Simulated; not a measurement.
# Be31MoSe32: results and run times by method

The system is a supercell of composition Be31MoSe32 with a charge of −1 per cell. A run at the HSE06 level (64 atoms, 1×1×1 shifted k mesh) needed 40 s, on one NVIDIA GB200 GPU and 8 threads of an Arm Neoverse V2. Every run below took under a minute.

Cell: 64 atoms, edges of 10.258 Å, angles of 90°, 16.86 Å³ per atom. Single point with forces, populations and analysis of states, computed with an electronic-structure code. Settings: plane waves to 420 eV with PAW; a 1×1×1 shifted k mesh; spin-polarised; symmetry off. HSE06 took 40 s on one NVIDIA GB200 GPU and 8 threads of an Arm Neoverse V2. Result: largest force 0.396 eV/Å.

At one k point in this cell, the results of HSE06 may be off.

Starting cell: 64 atoms, edges of 10.258 Å, angles of 90°, 16.86 Å³ per atom. Its atoms' positions may differ from those above. Relaxation of the atoms, computed with an electronic-structure code. Further output: populations. Settings: plane waves to 420 eV with PAW; a 1×1×1 shifted k mesh; spin-polarised; symmetry off. PBEsol took 7.6 s on one NVIDIA GB200 GPU and 8 threads of an Arm Neoverse V2. Result: gap 0.45 eV, net moment 1.00 μB.

The HSE06 run was launched with `dft run in.yaml --threads 8 --pin off --max-ram 118750MiB --runs-dir r --events-out ev --progress --plain --backend cuda --devices 0, --max-vram 170GiB`.

Each time is the wall time of a single run on a shared host, where other jobs can slow it. Other jobs may have used the GPU too. The program was a development build of December 2026, and later builds may differ in speed. With spin, its times can include a search for a lower state. Gaps lie between the cell's highest filled and lowest empty level on the k mesh. The results hold for the settings shown, and need not be converged.
